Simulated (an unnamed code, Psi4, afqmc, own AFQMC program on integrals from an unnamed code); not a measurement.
# The cost of calculations on C2H3

C2H3 has 5 atoms, and is taken here as neutral and with spin multiplicity 2. A run at the CCSDT(Q)/cc-pVTZ level (102 basis functions) finished in 13 s in the unnamed code, on one NVIDIA H100 GPU and 5 threads of an AMD EPYC 7R13 (Zen 3).

Neighbour distances: C–C 1.29 Å, C–H 1.08 to 1.09 Å. Single points, run with the unnamed code.

| Method | Basis | Energy (hartree) | Correlation energy (hartree) | Wall time | Hardware | Notes |
| --- | --- | --- | --- | --- | --- | --- |
| LDA | cc-pVTZ (102 functions) | −77.17305 | – | 3.1 s | 1 × NVIDIA H100 + 5 threads, AMD EPYC 7R13 (Zen 3) | unrestricted |
| PBE | cc-pVTZ (102 functions) | −77.81776 | – | 2.8 s | 1 × NVIDIA H100 + 5 threads, AMD EPYC 7R13 (Zen 3) | unrestricted |
| B97M-V | cc-pVTZ (102 functions) | −77.92856 | – | 4.2 s | 1 × NVIDIA H100 + 5 threads, AMD EPYC 7R13 (Zen 3) | unrestricted |
| r²SCAN | cc-pVQZ (200 functions) | −77.88649 | – | 3.2 s | 1 × NVIDIA H100 + 5 threads, AMD EPYC 7R13 (Zen 3) | unrestricted |
| HF | cc-pVTZ (102 functions) | −77.41921 | – | 0.67 s | 1 thread, AMD EPYC 7R13 (Zen 3) | unrestricted |
| B3LYP | cc-pVTZ (102 functions) | −77.93581 | – | 6.0 s | 1 × NVIDIA H100 + 5 threads, AMD EPYC 7R13 (Zen 3) | unrestricted |
| CAM-B3LYP | cc-pVTZ (102 functions) | −77.88223 | – | 6.0 s | 1 × NVIDIA H100 + 5 threads, AMD EPYC 7R13 (Zen 3) | unrestricted |
| HSE06 | cc-pVTZ (102 functions) | −77.82309 | – | 3.6 s | 1 × NVIDIA H100 + 5 threads, AMD EPYC 7R13 (Zen 3) | unrestricted |
| B2PLYP | cc-pVTZ (102 functions) | −77.85399 | – | 4.2 s | 1 × NVIDIA H100 + 5 threads, AMD EPYC 7R13 (Zen 3) | 2 frozen orbitals; unrestricted |
| RPA@PBE | cc-pVTZ (102 functions) | −77.91856 | −0.52161 | 4.0 s | 1 × NVIDIA H100 + 5 threads, AMD EPYC 7R13 (Zen 3) | 2 frozen orbitals; unrestricted |
| CCSD(T) | cc-pVTZ (102 functions) | −77.75133 | −0.33212 | 5.5 s | 1 × NVIDIA H100 + 5 threads, AMD EPYC 7R13 (Zen 3) | 2 frozen orbitals; unrestricted |
| CCSD(T) | cc-pVQZ (200 functions) | −77.77318 | −0.34887 | 5.5 s | 1 × NVIDIA H100 + 5 threads, AMD EPYC 7R13 (Zen 3) | 2 frozen orbitals; unrestricted |
| CCSDT(Q) | cc-pVTZ (102 functions) | −77.75309 | −0.33389 | 13 s | 1 × NVIDIA H100 + 5 threads, AMD EPYC 7R13 (Zen 3) | 2 frozen orbitals; unrestricted |
| CCSDTQ | cc-pVDZ (43 functions) | −77.67423 | −0.27752 | 62 s | 1 × NVIDIA H100 + 5 threads, AMD EPYC 7R13 (Zen 3) | 2 frozen orbitals; unrestricted |
| full CI | STO-3G (13 functions) | −76.55951 | – | 0.85 s | 1 thread, AMD EPYC 7R13 (Zen 3) | 2 frozen orbitals; restricted open-shell |

No ratio to PBE/cc-pVTZ is drawn for the higher levels, because of different hardware or settings or searches for a lower state. ⟨S²⟩ of the unrestricted determinant reaches 0.92, against 0.75 for a pure spin state. CCSDT(Q)/cc-pVTZ lies 1.76 millihartree below CCSD(T)/cc-pVTZ. A busy host probably lengthened several of these runs.

Neighbour distances at the start: C–C 1.30 Å, C–H 1.08 to 1.09 Å. Geometry optimisations, computed with the unnamed code. Settings: def2-TZVPP (104 functions); unrestricted.

| Method | Energy (hartree) | Correlation energy (hartree) | Dipole (D) | Wall time | Hardware | Notes |
| --- | --- | --- | --- | --- | --- | --- |
| PBE-D4 | −77.82242 | – | 0.71 | 7.0 s | 2 threads, virtual AMD Turin (Zen 5) |  |
| r²SCAN-D4 | −77.88375 | – | 0.68 | 11 s | 2 threads, virtual AMD Turin (Zen 5) |  |
| B3LYP-D4 | −77.94079 | – | 0.70 | 11 s | 2 threads, virtual AMD Turin (Zen 5) |  |
| B2PLYP | −77.85651 | – | – | 23 s | 2 threads, virtual AMD Turin (Zen 5) | 2 frozen orbitals |
| MP2 | −77.70723 | −0.28590 | – | 7.5 s | 2 threads, AMD EPYC 9R14 (Zen 4) | 2 frozen orbitals |

No ratio to PBE-D4 is drawn for the higher levels, because of different hardware or settings or possibly different numbers of steps.

Another geometry was used too. Neighbour distances: C–C 1.31 Å, C–H 1.09 to 1.10 Å. Single point, computed with afqmc (an in-house AFQMC program). Settings: def2-SVP (43 functions); unrestricted; 11 correlated electrons; integrals made beforehand. AFQMC/HF (phaseless, with the HF trial state; statistical error 0.98 millihartree) result: energy −77.61379 hartree.

Another geometry was used too. Neighbour distances: C–C 1.29 Å, C–H 1.06 to 1.09 Å. Single points, run with Psi4 1.11.

| Method | Basis | Energy (hartree) | Correlation energy (hartree) | Dipole (D) | Notes |
| --- | --- | --- | --- | --- | --- |
| BP86 | STO-3G (13 functions) | −76.92166 | – | 0.39 | unrestricted; also forces |
| MN15-L | 6-31+G** (53 functions) | −77.82570 | – | 0.68 | unrestricted; density fitting; Cartesian functions |
| HF | def2-SVP (43 functions) | −77.33291 | – | 0.58 | unrestricted; also forces |
| PBE0 | def2-SVP (43 functions) | −77.74190 | – | 0.66 | unrestricted |
| B2PLYP | def2-TZVPP (104 functions) | −77.85591 | – | – | 2 frozen orbitals; unrestricted; density fitting for correlation |
| MP2 | cc-pVTZ (102 functions) | −77.70527 | −0.28635 | – | 2 frozen orbitals; unrestricted |
| CISD | 6-31G* (36 functions) | −77.62142 | −0.24114 | – | 2 frozen orbitals; restricted open-shell; Cartesian functions |
| CCSD(T) | def2-TZVPP (104 functions) | −77.75248 | −0.33108 | – | 2 frozen orbitals; unrestricted |

No ratio to BP86/STO-3G is drawn for the higher levels, since the runs differ in hardware or settings. ⟨S²⟩ of the unrestricted determinant reaches 0.93, against 0.75 for a pure spin state. The T1 diagnostic reaches 0.055, so coupled cluster is less dependable here than usual.

The CCSDT(Q)/cc-pVTZ run was launched with `dft run in.yaml --threads 5 --pin off --events-out ev --progress --plain --max-ram 130560MiB --backend cuda --devices 0, --max-vram 75GiB`.

Times are wall-clock times, each measured once on a host shared with other jobs, which makes it rough. Other jobs may have used the GPU too. The times of the unnamed code are those of a development build of December 2026. Unless noted, its times include a search for a lower state from other starts. Results belong to these settings; their convergence is not shown here.
